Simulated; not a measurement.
# How long does CCSD(T) take for C4H2Cl2Ti?

C4H2Cl2Ti (SMILES C#[C][Ti]([Cl])([Cl])[C]#C) has 9 atoms, and is taken here as neutral and with spin multiplicity 1. A run at the CCSD(T)/def2-SVP level (133 basis functions) needed 24 s, on 4 threads of an Arm Neoverse V2. Every run below took under a minute.

Neighbour distances: Ti–Cl 2.17 Å, Ti–C 2.00 Å, C–C 1.22 Å, C–H 1.07 Å. Single points, run with an electronic-structure code. Hardware for each run: 4 threads of an Arm Neoverse V2.

| Method | Basis | Energy (hartree) | Correlation energy (hartree) | HOMO–LUMO gap (eV) | Dipole (D) | Wall time | Notes |
| --- | --- | --- | --- | --- | --- | --- | --- |
| LDA | def2-TZVPP (300 functions) | −1917.17155 | – | 2.91 | – | 2.5 s |  |
| BLYP-D4 | def2-TZVPP (300 functions) | −1923.60745 | – | 2.90 | – | 4.8 s |  |
| B97M-V | def2-TZVPP (300 functions) | −1923.15413 | – | 3.22 | – | 20 s |  |
| r²SCAN-D4 | def2-TZVPP (300 functions) | −1923.42035 | – | 3.22 | 2.04 | 12 s | also forces |
| HSE06-D4 | def2-TZVPP (300 functions) | −1922.85815 | – | 4.12 | – | 9.0 s |  |
| PBE0-D4 | def2-TZVPP (300 functions) | −1922.89027 | – | 4.88 | – | 8.5 s |  |
| r²SCAN0-D4 | def2-TZVPP (300 functions) | −1923.34329 | – | 5.09 | – | 14 s |  |
| PBE-QIDH | def2-TZVPP (300 functions) | −1922.57279 | – | – | – | 15 s | 19 frozen orbitals |
| MP2 | def2-TZVPP (300 functions) | −1921.53066 | −1.40531 | – | – | 11 s | 19 frozen orbitals |
| RPA@PBE | def2-TZVPP (300 functions) | −1922.22072 | −2.22373 | – | – | 12 s | 19 frozen orbitals |
| CCSD(T) | def2-SVP (133 functions) | −1920.67081 | −1.16565 | – | – | 24 s | 19 frozen orbitals |

On like hardware and at like settings, PBE-QIDH/def2-TZVPP took about 6.0 times as long as LDA/def2-TZVPP, MP2/def2-TZVPP about 4.4 times and RPA@PBE/def2-TZVPP about 4.6 times. No ratio to LDA/def2-TZVPP is drawn for r²SCAN-D4/def2-TZVPP or CCSD(T)/def2-SVP, since the runs differ in settings.

The CCSD(T)/def2-SVP run was launched with `dft run in.yaml --threads 4 --pin off --events-out ev --progress --plain --max-ram 11315MiB`.

Each time is the wall time of a single run on a host shared with other jobs, which makes it rough. The program was a development build of December 2026, and later builds may differ in speed. Unless noted, its times include a search for a lower state from other starts. The results hold for the settings shown, and need not be converged.
